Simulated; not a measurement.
# What r²SCAN and PBE0 cost for C3H5Cl2Ga

C3H5Cl2Ga (SMILES C=[C](C)[Ga]([Cl])[Cl]) has 11 atoms, and is taken here as neutral and with spin multiplicity 3, which need not be its ground state. A run at the PBE0/def2-SVPD level (192 basis functions) took 5.4 s, on 2 threads of an AMD EPYC 9R45 (Zen 5).

Neighbour distances: Ga–Cl 2.14 to 2.15 Å, Ga–C 1.94 Å, C–C 1.34 to 1.50 Å, C–H 1.09 to 1.10 Å. Single point, computed with an electronic-structure code. Settings: def2-SVPD (192 functions); unrestricted. PBE0 took 5.4 s on 2 threads of an AMD EPYC 9R45 (Zen 5). Result: energy −2961.24162 hartree.

Another geometry was used too. Neighbour distances: Ga–Cl 2.10 to 2.11 Å, Ga–C 2.04 Å, C–C 1.32 to 1.49 Å, C–H 1.08 to 1.09 Å. Single point, run with an electronic-structure code. Settings: def2-SVP (135 functions); unrestricted; no search from other starts. r²SCAN-D4 took 2.2 s on 2 threads of an AMD EPYC 9R45 (Zen 5). Result: energy −2961.77944 hartree.

The PBE0/def2-SVPD run was launched with `dft run input.yaml --threads 2 --pin off --max-ram 6090MiB --events-out events.jsonl --progress --plain --runs-dir runs`.

Times are wall-clock times, each measured once on a shared host, where other jobs can slow it. The times of the program are those of a development build of December 2026. Unless noted, its times include a search for a lower state from other starts. The results hold for the settings shown, and need not be converged.
